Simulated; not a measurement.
What PBE and HSE06 cost for Ga63P64H

The system is a supercell of composition Ga63P64H with a charge of −1 per cell. A run at the HSE06 level (128 atoms, 1×1×1 shifted k mesh) took 5.1 min, on one NVIDIA H100 GPU and 4 threads of an AMD EPYC 7R13 (Zen 3), building on an earlier run.

Cell: 128 atoms, edges of 15.420 Å, angles of 60°, 20.25 Å³ per atom. Single points with forces, run with an electronic-structure code. Settings: spin-polarised; total moment held. Each run used one NVIDIA H100 GPU and 4 threads of an AMD EPYC 7R13 (Zen 3).

Method  Basis                         k mesh         Gap (eV)  Largest force (eV/Å)  Net moment (μB)  Wall time  Notes
PBE     PAW (an earlier set), 420 eV  2×2×2 shifted  none      0.228                 1.00             90 s       started from an earlier run; also populations, field gradients and analysis of states
r²SCAN  PAW (an earlier set), 500 eV  2×2×2 shifted  none      0.300                 1.00             34 s
HSE06   PAW (an earlier set), 420 eV  1×1×1 shifted  –         0.280                 –                5.1 min    started from an earlier run; also populations, field gradients and analysis of states

No ratio to PBE is drawn for r²SCAN or HSE06, since the runs differ in settings. At one k point in this cell, the results of HSE06 may be off.

Each time is the wall time of a single run on a host shared with other jobs, which makes it rough. Other jobs may have used the GPU too. The program was a development build of December 2026, and later builds may differ in speed. With spin, its times can include a search for a lower state. Results belong to these settings; their convergence is not shown here.
